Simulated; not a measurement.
Timings for CH5GeNO: HF and r²SCAN

CH5GeNO (SMILES OC[NH][GeH]) has 9 atoms, and is taken here as neutral and with spin multiplicity 1. A run at the r²SCAN-D4/def2-SVP level (99 basis functions) took 1.6 s, on 2 threads of an Arm Neoverse V2. Every run below took under ten seconds.

Neighbour distances include: Ge–N 1.81 Å, C–O 1.40 Å, C–N 1.43 Å, Ge–H 1.63 Å. Single points, computed with an electronic-structure code. Each one ran with 2 threads of an Arm Neoverse V2.

Method     Basis                    Energy (hartree)  HOMO–LUMO gap (eV)  Wall time  Notes
r²SCAN-D4  def2-SVP (99 functions)  −2247.58440       3.45                1.6 s      no search from other starts
HF         STO-3G (38 functions)    −2219.60801       –                   0.16 s

No cost ratio is given, since the runs differ in settings.

The r²SCAN-D4/def2-SVP run was launched with:
    dft run input.yaml --threads 2 --pin off --max-ram 5220MiB --events-out events.jsonl --progress --plain --runs-dir runs

Times are wall-clock times, each measured once on a host shared with other jobs, which makes it rough. The times of the program are those of a development build of December 2026. Unless noted, its times include a search for a lower state from other starts. Results belong to these settings; their convergence is not shown here.
